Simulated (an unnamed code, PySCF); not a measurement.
# C6H7PS: results and run times by method

C6H7PS (SMILES c1pc(C2CC2)cs1) has 15 atoms, and is taken here as neutral and with spin multiplicity 1. A TDDFT calculation at the PBE0/def2-SVPD level (227 basis functions) finished in 36 s in PySCF, on 1 thread of an Arm Neoverse V2.

Neighbour distances: C–S 1.71 Å, C–P 1.70 to 1.79 Å, C–C 1.36 to 1.51 Å, C–H 1.08 Å. TDDFT calculations with polarisability, run with PySCF 2.14.0 (with in-house routines). Settings: density fitting. Each run used 1 thread of an Arm Neoverse V2.
- BP86 (pcSseg-0, 94 functions; 6 singlets and 5 triplets; Tamm–Dancoff): 11 s; lowest singlet excitation 4.59 eV, HOMO–LUMO gap 3.96 eV
- PBE0 (def2-SVPD, 227 functions; 6 singlets and 2 triplets; also fields on a grid): 36 s; lowest singlet excitation 4.64 eV, HOMO–LUMO gap 5.46 eV

No ratio is drawn from the two times, since the runs differ in settings.

Neighbour distances: C–S 1.71 Å, C–P 1.70 to 1.79 Å, C–C 1.36 to 1.51 Å, C–H 1.08 Å. Single point, computed with the unnamed code. Settings: def2-SVP (155 functions); no search from other starts. r²SCAN-D4 result: energy −971.76644 hartree.

The r²SCAN-D4/def2-SVP run was launched with `dft run input.yaml --threads 4 --pin off --max-ram 7830MiB --events-out events.jsonl --progress --plain --runs-dir runs`.

Each time is the wall time of a single run on a host shared with other jobs, which makes it rough. Results belong to these settings; their convergence is not shown here.
